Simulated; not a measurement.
# CH4AlBO: results and run times by method

CH4AlBO has 8 atoms, and is taken here as neutral and with spin multiplicity 1. A run at the CCSD(T)/def2-TZVPP level (191 basis functions) needed 42 s, on 2 threads of an Arm Neoverse V1. Every run below took under a minute.

Neighbour distances include: Al–O 1.99 Å, Al–C 2.05 Å, Al–B 1.95 Å, B–C 1.37 Å. Single points, run with an electronic-structure code. Settings: def2-TZVPP (191 functions). Each run used 2 threads of an Arm Neoverse V1.

| Method | Energy (hartree) | Correlation energy (hartree) | HOMO–LUMO gap (eV) | Wall time | Notes |
| --- | --- | --- | --- | --- | --- |
| PBE-D4 | −382.68422 | – | – | 2.0 s |  |
| r²SCAN-D4 | −382.88753 | – | – | 4.1 s |  |
| B3LYP-D4 | −383.02942 | – | – | 2.7 s |  |
| PBE0-D4 | −382.71299 | – | 5.14 | 2.8 s |  |
| ωB97M-V | −382.92065 | – | – | 9.0 s |  |
| CCSD(T) | −382.27381 | −0.64735 | – | 42 s | 8 frozen orbitals |

With matching settings and hardware, r²SCAN-D4 took about 2.1 times as long as PBE-D4, ωB97M-V about 4.5 times and CCSD(T) about 21 times.

The CCSD(T) run was launched with `dft run in.yaml --threads 2 --pin off --events-out ev --progress --plain --max-ram 4352MiB`.

Each time is the wall time of a single run on a host shared with other jobs, which makes it rough. The program was a development build of December 2026, and later builds may differ in speed. Unless noted, its times include a search for a lower state from other starts. The results hold for the settings shown, and need not be converged.
